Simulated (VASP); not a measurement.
# PuN at 5 levels of theory: results, times and hardware

The system is a crystal of composition PuN. A run at the HSE06 level (2 atoms, 6×6×6 k mesh) finished in 2.3 h in VASP, on one NVIDIA H100 GPU and 1 MPI rank on an AMD EPYC 7R13 (Zen 3).

Cell: 2 atoms, space group Fm-3m, edges of 3.478 Å, angles of 60°, 14.87 Å³ per atom. Single points, run with VASP 6.6.1.

| Method | Basis | k mesh | Gap (eV) | Pressure (GPa) | Net moment (μB) | Wall time | Hardware | Notes |
| --- | --- | --- | --- | --- | --- | --- | --- | --- |
| LDA+U | PAW (N, Pu), 800 eV | 7×7×7 | none | 7.8 | – | 18 s | 1 MPI rank, AMD EPYC 9R14 (Zen 4) | U = 8 eV on Pu; no spin polarisation |
| PBE+U | PAW (N, Pu), 600 eV | 7×7×7 | none | −10.8 | – | 17 s | 1 MPI rank, Intel Xeon Platinum 8488C (Sapphire Rapids) | U = 2 eV on Pu; no spin polarisation |
| r²SCAN+U | PAW (N, Pu), 880 eV | 7×7×7 | none | 15.5 | – | 56 s | 1 MPI rank, Intel Xeon Platinum 8559C (Emerald Rapids) | U = 6 eV on Pu; no spin polarisation |
| HSE06 | PAW (N, Pu), 640 eV | 6×6×6 | none | 1.8 | 4.97 | 2.3 h | 1 × NVIDIA H100 + 1 MPI rank, AMD EPYC 7R13 (Zen 3) | spin-polarised; also populations |
| PBE0-D4 | PAW (N, Pu), 520 eV | 6×6×6 | none | −6.0 | 4.94 | 23 min | 4 MPI ranks, AMD EPYC 7R13 (Zen 3) | spin-polarised; also populations |

No ratio to PBE+U is drawn for r²SCAN+U, HSE06 or PBE0-D4, since the runs differ in hardware and settings. The times of r²SCAN+U, HSE06 and PBE0-D4 include a first step with PBE, which took 16 s, 82 s and 12 s.

Each step of the HSE06 run was launched with `mpirun -np 1 vasp_std > vasp.out`.

Each time is the wall time of a single run on a host shared with other jobs, which makes it rough. Other jobs may have used the GPU too. Some runs may not have reached the lowest state. Results belong to these settings; their convergence is not shown here.
